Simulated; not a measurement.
# C3H11NTi: results and run times by method

C3H11NTi has 16 atoms, and is taken here with a charge of +1 and with spin multiplicity 2. A run at the B2PLYP/def2-SVP level (142 basis functions) needed 24 s, on 4 threads of an Intel Xeon 6975P-C (Granite Rapids).

Neighbour distances: Ti–N 1.86 Å, Ti–C 2.06 to 2.07 Å, N–H 1.02 Å, C–H 1.10 Å. Single point, computed with an electronic-structure code. Settings: def2-SVPD (202 functions); unrestricted. PBE0 took 94 s on 2 threads of an Arm Neoverse V2. Result: energy −1024.18501 hartree.

Another geometry was used too. Neighbour distances: Ti–N 1.88 Å, Ti–C 2.07 Å, N–H 1.01 Å, C–H 1.09 to 1.10 Å. Single point with forces, computed with an electronic-structure code. Settings: def2-SVP (142 functions); unrestricted. B2PLYP (9 frozen orbitals) took 24 s on 4 threads of an Intel Xeon 6975P-C (Granite Rapids). Result: energy −1024.15869 hartree.

The B2PLYP/def2-SVP run was launched with `dft run in.yaml --threads 4 --pin off --events-out ev --progress --plain --max-ram 11315MiB`.

Each time is the wall time of a single run on a shared host, where other jobs can slow it. The program was a development build of December 2026, and later builds may differ in speed. Unless noted, its times include a search for a lower state from other starts. The results hold for the settings shown, and need not be converged.
